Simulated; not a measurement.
# CH4CuGaSi: results and run times by method

CH4CuGaSi (SMILES [CuH-][Si+]=[CH][GaH2]) has 8 atoms, and is taken here as neutral and with spin multiplicity 1. A run at the r²SCAN-D4/def2-SVP level (115 basis functions) finished in 1.6 s, on 2 threads of an Intel Xeon 6975P-C (Granite Rapids).

Neighbour distances include: Cu–Si 2.25 Å, Ga–C 2.00 Å, Si–C 1.77 Å, Ga–H 1.58 Å. Single points, computed with an electronic-structure code. Each run used 2 threads of an Intel Xeon 6975P-C (Granite Rapids).

| Method | Basis | Energy (hartree) | HOMO–LUMO gap (eV) | Wall time | Notes |
| --- | --- | --- | --- | --- | --- |
| r²SCAN-D4 | def2-SVP (115 functions) | −3894.60553 | 1.56 | 1.6 s | no search from other starts |
| HF | STO-3G (54 functions) | −3846.37453 | – | 1.5 s |  |

No cost ratio is given, since the runs differ in settings.

The r²SCAN-D4/def2-SVP run was launched with `dft run input.yaml --threads 2 --pin off --max-ram 4350MiB --events-out events.jsonl --progress --plain --runs-dir runs`.

Each time is the wall time of a single run on a shared host, where other jobs can slow it. The times of the program are those of a development build of December 2026. Unless noted, its times include a search for a lower state from other starts. Results belong to these settings; their convergence is not shown here.
